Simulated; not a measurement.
# What PBE and CCSD(T) cost for PtB6

PtB6 has 7 atoms, and is taken here with a charge of +1 and with spin multiplicity 2. A run at the CCSD(T)/def2-SVP level (116 basis functions) took 22 s, on 4 threads of an Intel Xeon 6975P-C (Granite Rapids), building on an earlier run. Every run below took under a minute.

Neighbour distances: Pt–B 2.00 to 2.12 Å, B–B 1.57 to 2.05 Å. Single points, computed with an electronic-structure code. Settings: unrestricted; no search from other starts; core potential; started from an earlier run. Each one ran with 4 threads of an Intel Xeon 6975P-C (Granite Rapids).

| Method | Basis | Energy (hartree) | Correlation energy (hartree) | Wall time | Notes |
| --- | --- | --- | --- | --- | --- |
| PBE-D4 | def2-TZVP (226 functions) | −267.79619 | – | 3.6 s | also forces |
| B97M-V | def2-TZVP (226 functions) | −268.03472 | – | 9.5 s |  |
| r²SCAN-D4 | def2-TZVP (226 functions) | −267.92598 | – | 6.0 s |  |
| LC-ωPBE | def2-TZVP (226 functions) | −267.76423 | – | 8.5 s |  |
| PBE0-D4 | def2-TZVP (226 functions) | −267.74466 | – | 4.8 s |  |
| ωB97X-V | def2-TZVP (226 functions) | −267.85011 | – | 23 s |  |
| MP2 | def2-TZVP (226 functions) | −266.99143 | −0.98119 | 6.0 s | 6 frozen orbitals |
| CCSD(T) | def2-SVP (116 functions) | −266.70966 | −0.87125 | 22 s | 6 frozen orbitals |

No ratio to PBE-D4/def2-TZVP is drawn for the higher levels, since the runs differ in settings. ⟨S²⟩ of the unrestricted determinant reaches 1.66, against 0.75 for a pure spin state. The T1 diagnostic reaches 0.051, so coupled cluster is less dependable here than usual.

The CCSD(T)/def2-SVP run was launched with `dft run in.yaml --threads 4 --pin off --events-out ev --progress --plain --max-ram 4787MiB`.

Times are wall-clock times, each measured once on a shared host, where other jobs can slow it. The times of the program are those of a development build of December 2026. The results hold for the settings shown, and need not be converged.
